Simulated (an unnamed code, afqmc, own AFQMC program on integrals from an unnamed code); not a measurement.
# Timings for AuSi: PBE and more

AuSi has 2 atoms, and is taken here with a charge of +1 and with spin multiplicity 3, which need not be its ground state. A run at the AFQMC/HF/def2-TZVP level (77 basis functions) finished in afqmc, on one NVIDIA H100 GPU and 2 threads of an AMD EPYC 7R13 (Zen 3), building on an earlier run.

Neighbour distances: Au–Si 2.29 Å. The geometry need not be a minimum. Single points, computed with the unnamed code. Settings: unrestricted; core potential.

| Method | Basis | Energy (hartree) | Correlation energy (hartree) | Wall time | Hardware | Notes |
| --- | --- | --- | --- | --- | --- | --- |
| PBE | def2-SVP (50 functions) | −424.65047 | – | 4.5 s | 1 thread, AMD EPYC 9B14 |  |
| revPBE | def2-SVP (50 functions) | −424.78819 | – | 4.4 s | 1 thread, AMD EPYC 9B14 |  |
| r²SCAN | def2-SVP (50 functions) | −424.78401 | – | 2.5 s | 1 thread, Intel Xeon 6975P-C (Granite Rapids) |  |
| HF | def2-SVP (50 functions) | −423.31118 | – | 0.81 s | 1 thread, AMD EPYC 9B14 |  |
| B3LYP | def2-SVP (50 functions) | −424.82254 | – | 2.3 s | 1 thread, AMD EPYC 9B14 |  |
| PBE0 | def2-SVP (50 functions) | −424.62812 | – | 1.1 s | 1 thread, Intel Xeon 6975P-C (Granite Rapids) |  |
| ωB97M-V | def2-SVP (50 functions) | −424.65095 | – | 4.7 s | 1 thread, Intel Xeon 6975P-C (Granite Rapids) |  |
| B2PLYP | def2-SVP (50 functions) | −424.39212 | – | 2.2 s | 1 thread, AMD EPYC 9B14 | 9 frozen orbitals |
| MP2 | def2-SVP (50 functions) | −423.61132 | −0.30014 | 1.7 s | 1 thread, AMD EPYC 9B14 | 9 frozen orbitals; also forces |
| RPA@PBE | def2-SVP (50 functions) | −423.73040 | −0.45485 | 6.0 s | 1 thread, AMD EPYC 9B14 | 9 frozen orbitals |
| CCSD(T) | def2-SVP (50 functions) | −423.62212 | −0.31094 | 9.0 s | 1 thread, AMD EPYC 9B14 | 9 frozen orbitals; also forces |
| CCSD(T) | def2-QZVPP (158 functions) | −423.88829 | −0.45953 | 24 s | 1 × NVIDIA H100 + 1 thread, AMD EPYC 7R13 (Zen 3) | 9 frozen orbitals |
| CCSDT(Q) | def2-SVP (50 functions) | −423.62328 | −0.31209 | 45 s | 1 thread, AMD EPYC 9B14 | 9 frozen orbitals |

No ratio to PBE/def2-SVP is drawn for the higher levels, because of different hardware or settings or searches for a lower state. CCSDT(Q)/def2-SVP lies 1.16 millihartree below CCSD(T)/def2-SVP.

The geometry is the same as above. Single points, computed with afqmc (an in-house AFQMC program). Settings: unrestricted; 14 correlated electrons; integrals made beforehand.

| Method | Basis | Energy (hartree) | Hardware | Notes |
| --- | --- | --- | --- | --- |
| AFQMC/HF | def2-SVP (50 functions) | −423.62798 | 1 thread, Intel Xeon 6975P-C (Granite Rapids) | phaseless, with the HF trial state; statistical error 2.08 millihartree |
| AFQMC/HF | def2-TZVP (77 functions) | −423.77056 | 1 × NVIDIA H100 + 2 threads, AMD EPYC 7R13 (Zen 3) | phaseless, with the HF trial state; statistical error 1.12 millihartree |

The AFQMC/HF/def2-TZVP run was launched with `afqmc ham --method phaseless --trial hf --walkers 3100 --populations 20 --least-time 40 --time-step 0.005 --steps-per-block 20 --equilibration-blocks 160 --max-blocks 4000 --target-error 0.0011 --factor-cut 1e-05 --start spin_pure --seed 9641 --taylor-order 6`.

Each time is the wall time of a single run on a shared host, where other jobs can slow it. Other jobs may have used the GPU too. The unnamed code was a development build of December 2026, and later builds may differ in speed. Unless noted, its times include a search for a lower state from other starts. The results hold for the settings shown, and need not be converged.
